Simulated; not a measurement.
# How long does PBE0 take for BSiPH5?

BSiPH5 (SMILES B[PH+]=[SiH2]) has 8 atoms, and is taken here with a charge of +1 and with spin multiplicity 3, which need not be its ground state. A run at the PBE0/def2-TZVPD level (168 basis functions) needed 4.8 s, on 1 thread of an Intel Xeon 6975P-C (Granite Rapids). Every run below took under ten seconds.

Neighbour distances include: Si–P 2.10 Å, B–P 1.88 Å, P–H 1.41 Å, Si–H 1.48 Å. Single point, run with an electronic-structure code. Settings: def2-TZVPD (168 functions); unrestricted. PBE0 took 4.8 s on 1 thread of an Intel Xeon 6975P-C (Granite Rapids). Result: energy −658.01274 hartree.

Another geometry was used too. Neighbour distances include: Si–P 2.17 Å, B–P 1.85 Å, P–H 1.40 Å, Si–H 1.46 Å. Single point, computed with an electronic-structure code. Settings: def2-SVP (75 functions); unrestricted; no search from other starts. r²SCAN-D4 took 1.5 s on 1 thread of an Intel Xeon 6975P-C (Granite Rapids). Result: energy −657.97064 hartree.

The PBE0/def2-TZVPD run was launched with `dft run input.yaml --threads 1 --pin off --max-ram 2610MiB --events-out events.jsonl --progress --plain --runs-dir runs`.

Times are wall-clock times, each measured once on a shared host, where other jobs can slow it. The times of the program are those of a development build of December 2026. Unless noted, its times include a search for a lower state from other starts. The results hold for the settings shown, and need not be converged.
